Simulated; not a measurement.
# C30H16: results and run times by method

C30H16 has 46 atoms, and is taken here with a charge of +1 and with spin multiplicity 2. A run at the B3LYP-D4/def2-TZVP level (1026 basis functions) needed 14 s, on one NVIDIA H100 GPU and 2 threads of an AMD EPYC 7R13 (Zen 3), building on an earlier run. Every run below took under a minute.

Neighbour distances: C–C 1.38 to 1.47 Å, C–H 1.09 Å. Single points, computed with an electronic-structure code. Settings: def2-TZVP (1026 functions); unrestricted; no search from other starts; density fitting. Hardware for each run: one NVIDIA H100 GPU and 2 threads of an AMD EPYC 7R13 (Zen 3).

| Method | Energy (hartree) | Wall time | Notes |
| --- | --- | --- | --- |
| PBE-D4 | −1151.71400 | 12 s | started from an earlier run |
| B3LYP-D4 | −1153.21803 | 14 s | started from an earlier run |
| PBE0-D4 | −1151.79467 | 22 s |  |

No ratio to PBE-D4 is drawn for B3LYP-D4 or PBE0-D4, because of different settings or a start from an earlier run.

The B3LYP-D4 run was launched with `dft run in.yaml --threads 2 --pin off --events-out ev --progress --plain --max-ram 22528MiB --backend cuda --devices 0, --max-vram 18GiB`.

Each time is the wall time of a single run on a host shared with other jobs, which makes it rough. Other jobs may have used the GPU too. The times of the program are those of a development build of December 2026. Results belong to these settings; their convergence is not shown here.
